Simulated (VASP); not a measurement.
# The cost of calculations on NaBSe2

The system is a crystal of composition NaBSe2. A run at the HSE06 level (4 atoms, 6×6×2 k mesh) needed 17 min in VASP, with 1 MPI rank on an AMD EPYC 7R13 (Zen 3).

Starting cell: 4 atoms, space group P3m1, edges of 3.671, 3.671 and 7.406 Å, angles of 90°, 90° and 120°, 21.60 Å³ per atom. Relaxation of cell and atoms, run with VASP 6.6.1. Settings: plane waves to 550 eV with PAW (B, Na_pv, Se); a 12×12×4 k mesh; no spin polarisation. r²SCAN took 34 min with 1 MPI rank on an Intel Xeon Platinum 8488C (Sapphire Rapids). Result: relaxed volume 21.14 Å³/atom, no gap.

The time of r²SCAN includes a first relaxation with PBE, which took 3.0 min. A busy host probably lengthened the run of r²SCAN.

Another cell: 4 atoms, space group P3m1, edges of 3.631, 3.631 and 7.349 Å, angles of 90°, 90° and 120°, 20.98 Å³ per atom. Single point with forces and stress, computed with VASP 6.6.1. Settings: plane waves to 420 eV with PAW (B, Na_pv, Se); a 6×6×2 k mesh; no spin polarisation. HSE06 took 17 min with 1 MPI rank on an AMD EPYC 7R13 (Zen 3). Result: gap 0.21 eV, pressure −0.1 GPa, largest force 0.013 eV/Å.

The time of HSE06 includes a first step with PBE, which took 13 s.

Each step of the HSE06 run was launched with `mpirun -np 1 vasp_std > vasp.out`.

Each time is the wall time of a single run on a host shared with other jobs, which makes it rough. Gaps are read on the k mesh, which can miss the band edges. The results hold for the settings shown, and need not be converged.
